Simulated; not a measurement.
# The cost of calculations on SiPH5SO

SiPH5SO (SMILES OP([SiH3])S) has 9 atoms, and is taken here as neutral and with spin multiplicity 3, which need not be its ground state. A run at the B2GP-PLYP/aug-cc-pVTZ level (311 basis functions) finished in 78 s, on 2 threads of an AMD EPYC 9R14 (Zen 4). Every run below took under five minutes.

Neighbour distances include: P–S 2.11 Å, Si–P 2.28 Å, P–O 1.65 Å, S–H 1.35 Å. Single points with forces, computed with an electronic-structure code. Settings: aug-cc-pVTZ (311 functions); unrestricted; scalar-relativistic. Each run used 2 threads of an AMD EPYC 9R14 (Zen 4).

| Method | Energy (hartree) | Dipole (D) | Wall time | Notes |
| --- | --- | --- | --- | --- |
| r²SCAN0-D3(BJ)-ATM | −1109.35591 | 0.76 | 96 s |  |
| B2GP-PLYP | −1108.92555 | – | 78 s | 16 frozen orbitals; density fitting |

No ratio is drawn from the two times, since the runs differ in settings.

The B2GP-PLYP run was launched with `dft run in.yaml --threads 2 --pin off --events-out ev --progress --plain --max-ram 4352MiB`.

Times are wall-clock times, each measured once on a shared host, where other jobs can slow it. The program was a development build of December 2026, and later builds may differ in speed. Unless noted, its times include a search for a lower state from other starts. Results belong to these settings; their convergence is not shown here.
